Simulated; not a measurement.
LiBe32S32 at 2 levels of theory: results, times and hardware

The system is a supercell of composition LiBe32S32 with a charge of +1 per cell. A run at the HSE06 level (65 atoms, 1×1×1 shifted k mesh) finished in 13 s, on one NVIDIA GB300 GPU and 8 threads of an Arm Neoverse V2. Every run below took under a minute.

Cell: 65 atoms, edges of 9.676 Å, angles of 90°, 13.94 Å³ per atom. Single point with forces, populations and analysis of states, computed with an electronic-structure code. Settings: plane waves to 420 eV with PAW; a 1×1×1 shifted k mesh; no spin polarisation; symmetry off. HSE06 took 13 s on one NVIDIA GB300 GPU and 8 threads of an Arm Neoverse V2. Result: largest force 0.060 eV/Å.

At one k point in this cell, the results of HSE06 may be off.

Starting cell: 65 atoms, edges of 9.676 Å, angles of 90°, 13.94 Å³ per atom. Its atoms' positions may differ from those above. Relaxation of the atoms, run with an electronic-structure code. Further output: populations. Settings: plane waves to 420 eV with PAW; a 1×1×1 shifted k mesh; no spin polarisation; symmetry off. PBEsol took 6.9 s on one NVIDIA GB300 GPU and 8 threads of an Arm Neoverse V2. Result: gap 3.07 eV.

The HSE06 run was launched with:
    dft run in.yaml --threads 8 --pin off --max-ram 118750MiB --runs-dir r --events-out ev --progress --plain --backend cuda --devices 0,

Times are wall-clock times, each measured once on a shared host, where other jobs can slow it. Other jobs may have used the GPU too. The program was a development build of December 2026, and later builds may differ in speed. Gaps lie between the cell's highest filled and lowest empty level on the k mesh. The results hold for the settings shown, and need not be converged.
